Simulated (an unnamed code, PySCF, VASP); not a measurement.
# The cost of calculations on CH4O

The system is CH4O in a periodic box. A run at the G₀W₀@PBE0 level (6 atoms, 1×1×1 k mesh) finished in PySCF, on 2 threads of an Intel Xeon at 2.7 GHz, building on an earlier run.

Cell: 6 atoms, edges of 12.772, 13.272 and 13.772 Å, angles of 90°. Single points, run with the unnamed code. Settings: a 1×1×1 k mesh; no spin polarisation. Each run used one NVIDIA H100 GPU and 2 threads of an AMD EPYC 7R13 (Zen 3).

| Method | Basis | Gap (eV) | Largest force (eV/Å) | Wall time | Notes |
| --- | --- | --- | --- | --- | --- |
| PBE | PAW, 420 eV | 5.58 | 0.008 | 17 s | also forces |
| revPBE-D3(BJ) | PAW, 420 eV | 5.49 | 0.211 | 15 s | also forces |
| r²SCAN | PAW, 500 eV | 6.44 | 0.461 | 15 s | also forces |
| HSE06-D3(BJ) | PAW, 420 eV | 7.08 | – | 23 s |  |

No ratio to PBE is drawn for r²SCAN or HSE06-D3(BJ), since the runs differ in settings. The gap is 1.50 eV wider with HSE06-D3(BJ) than with PBE.

Another structure of this composition: 6 atoms, edges of 11.000, 11.000 and 12.000 Å, angles of 90°. Single points, run with PySCF 2.14.0. Settings: Gaussian basis def2-svp (all-electron); a 1×1×1 k mesh; no spin polarisation; integrals read from an earlier run. Hardware for each run: 2 threads of an Intel Xeon at 2.7 GHz.

| Method | Gap (eV) | Correlation energy (eV/atom) | Notes |
| --- | --- | --- | --- |
| RPA@PBE | – | −2.442 | 2 frozen bands |
| G₀W₀@PBE0 | 14.01 | – | 2 frozen bands |

The 14.01 eV of G₀W₀@PBE0 is a quasiparticle gap; its starting point has 9.21 eV.

Cell: 6 atoms, edges of 12.772, 13.272 and 13.772 Å, angles of 90°. Single points with forces and stress, run with VASP 6.6.1. Settings: a 1×1×1 k mesh; no spin polarisation.

| Method | Basis | Gap (eV) | Largest force (eV/Å) | Hardware | Notes |
| --- | --- | --- | --- | --- | --- |
| PBE-D3(BJ) | PAW (C, H, O), 520 eV | 5.57 | 0.136 | 1 MPI rank, Intel Xeon |  |
| r²SCAN | PAW (C, H, O), 580 eV | 6.44 | 0.311 | 1 MPI rank, Intel Xeon Platinum 8481C (Sapphire Rapids) | also fields on a grid |
| HSE06-D3(BJ) | PAW (C, H, O), 520 eV | 7.08 | 0.574 | 1 MPI rank, Intel Xeon |  |

From PBE-D3(BJ) to HSE06-D3(BJ) the gap goes from 5.57 to 7.08 eV.

The G₀W₀@PBE0 run was launched with `OMP_NUM_THREADS=2 python -u run.py > log`.

Times are wall-clock times, each measured once on a host shared with other jobs, which makes it rough. Other jobs may have used the GPU too. The times of the unnamed code are those of a development build of December 2026. Gaps lie between the cell's highest filled and lowest empty level on the k mesh. The results hold for the settings shown, and need not be converged.
